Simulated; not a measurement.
# How long does PBE0-DH take for CH6OSSi?

CH6OSSi has 10 atoms, and is taken here with a charge of +1 and with spin multiplicity 2. A run at the PBE0-DH/aug-pcseg-2 level (330 basis functions) needed 2.4 min, on 2 threads of an Arm Neoverse V1. Every run below took under five minutes.

Neighbour distances include: C–S 1.79 Å, Si–C 1.91 Å, C–O 1.42 Å, S–H 1.35 Å. Single point with forces, run with an electronic-structure code. Settings: aug-pcseg-2 (330 functions); unrestricted. PBE0-DH (12 frozen orbitals) took 2.4 min on 2 threads of an Arm Neoverse V1. Result: energy −803.89299 hartree.

Another geometry was used too. Neighbour distances include: C–S 1.78 Å, Si–C 2.02 Å, C–O 1.42 Å, S–H 1.48 Å. The geometry need not be a minimum. Single point with forces, computed with an electronic-structure code. Settings: ANO-RCC-VTZP (212 functions); unrestricted; density fitting; scalar-relativistic. CAM-B3LYP-D3(BJ) took 50 s on 2 threads of an Arm Neoverse V1. Result: energy −806.04694 hartree.

The PBE0-DH/aug-pcseg-2 run was launched with `dft run in.yaml --threads 2 --pin off --events-out ev --progress --plain --max-ram 4352MiB`.

Each time is the wall time of a single run on a host shared with other jobs, which makes it rough. The program was a development build of December 2026, and later builds may differ in speed. Unless noted, its times include a search for a lower state from other starts. The results hold for the settings shown, and need not be converged.
